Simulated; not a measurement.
What PBE and HSE06 cost for MgGa26P26O

The system is a supercell of composition MgGa26P26O. A run at the HSE06 level (54 atoms, 1×1×1 shifted k mesh) needed 19 s, on one NVIDIA H100 GPU and 4 threads of an AMD EPYC 7R13 (Zen 3), building on an earlier run.

Cell: 54 atoms, edges of 11.565 Å, angles of 60°, 20.25 Å³ per atom. Single points with forces, computed with an electronic-structure code. Settings: no spin polarisation. Each one ran with one NVIDIA H100 GPU and 4 threads of an AMD EPYC 7R13 (Zen 3).

Method  Basis                         k mesh         Gap (eV)  Largest force (eV/Å)  Wall time  Notes
PBE     PAW (an earlier set), 420 eV  2×2×2 shifted  0.77      0.029                 6.4 s      started from an earlier run; also populations and analysis of states
r²SCAN  PAW (an earlier set), 500 eV  2×2×2 shifted  1.04      0.166                 6.2 s
HSE06   PAW (an earlier set), 420 eV  1×1×1 shifted  1.57      0.194                 19 s       started from an earlier run; also populations and analysis of states

No ratio to PBE is drawn for r²SCAN or HSE06, since the runs differ in settings. At one k point in this cell, the results of HSE06 may be off.

Each time is the wall time of a single run on a shared host, where other jobs can slow it. Other jobs may have used the GPU too. The program was a development build of December 2026, and later builds may differ in speed. Gaps lie between the cell's highest filled and lowest empty level on the k mesh. Results belong to these settings; their convergence is not shown here.
